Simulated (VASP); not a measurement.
# ZrBrF2: results and run times by method

The system is a crystal of composition ZrBrF2. A run at the r²SCAN level (4 atoms, 18×18×6 k mesh) took 25 min in VASP, with 1 MPI rank on an Intel Xeon.

Cell: 4 atoms, space group P-6m2, edges of 3.249, 3.249 and 11.112 Å, angles of 90°, 90° and 120°, 25.40 Å³ per atom. Single points with forces and stress, computed with VASP 6.6.1. Settings: an 18×18×6 k mesh; no spin polarisation. Each run used 1 MPI rank on an Intel Xeon.

| Method | Basis | Gap (eV) | Pressure (GPa) | Largest force (eV/Å) | Wall time |
| --- | --- | --- | --- | --- | --- |
| PBE | PAW (Br, F, Zr_sv), 600 eV | none | 0.1 | 0.146 | 5.7 min |
| r²SCAN | PAW (Br, F, Zr_sv), 660 eV | none | −0.9 | 0.051 | 25 min |

No cost ratio is given, since the runs differ in settings. The time of r²SCAN includes a first step with PBE, which took 6.0 min.

Each step of the r²SCAN run was launched with `mpirun -np 1 vasp_std > vasp.out`.

Times are wall-clock times, each measured once on a host shared with other jobs, which makes it rough. Results belong to these settings; their convergence is not shown here.
